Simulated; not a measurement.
# The cost of calculations on C5H4Cl2O2

C5H4Cl2O2 (SMILES O=C1CC(C(Cl)Cl)=CO1) has 13 atoms, and is taken here as neutral and with spin multiplicity 1. A run at the CCSD(T)/def2-SVP level (154 basis functions) took 48 s, on 4 threads of an Arm Neoverse V2. Every run below took under a minute.

Neighbour distances: C–Cl 1.81 Å, C–O 1.19 to 1.40 Å, C–C 1.34 to 1.52 Å, C–H 1.09 to 1.10 Å. Single points, run with an electronic-structure code. Hardware for each run: 4 threads of an Arm Neoverse V2.

| Method | Basis | Energy (hartree) | Correlation energy (hartree) | Wall time | Notes |
| --- | --- | --- | --- | --- | --- |
| MP2 | def2-TZVPP (357 functions) | −1262.16064 | −1.62758 | 12 s | 17 frozen orbitals |
| CCSD(T) | def2-SVP (154 functions) | −1261.20074 | −1.38243 | 48 s | 17 frozen orbitals |

No ratio is drawn from the two times, since the runs differ in settings.

Another geometry was used too. Neighbour distances: C–Cl 1.79 Å, C–O 1.19 to 1.37 Å, C–C 1.34 to 1.52 Å, C–H 1.07 to 1.09 Å. Single point, run with an electronic-structure code. Settings: def2-SVP (154 functions); no search from other starts. r²SCAN-D4 took 2.0 s on 4 threads of an Arm Neoverse V2. Result: energy −1262.99276 hartree.

The CCSD(T)/def2-SVP run was launched with `dft run input.yaml --threads 4 --pin off --max-ram 7830MiB --events-out events.jsonl --progress --plain --runs-dir runs`.

Times are wall-clock times, each measured once on a host shared with other jobs, which makes it rough. The program was a development build of December 2026, and later builds may differ in speed. Unless noted, its times include a search for a lower state from other starts. The results hold for the settings shown, and need not be converged.
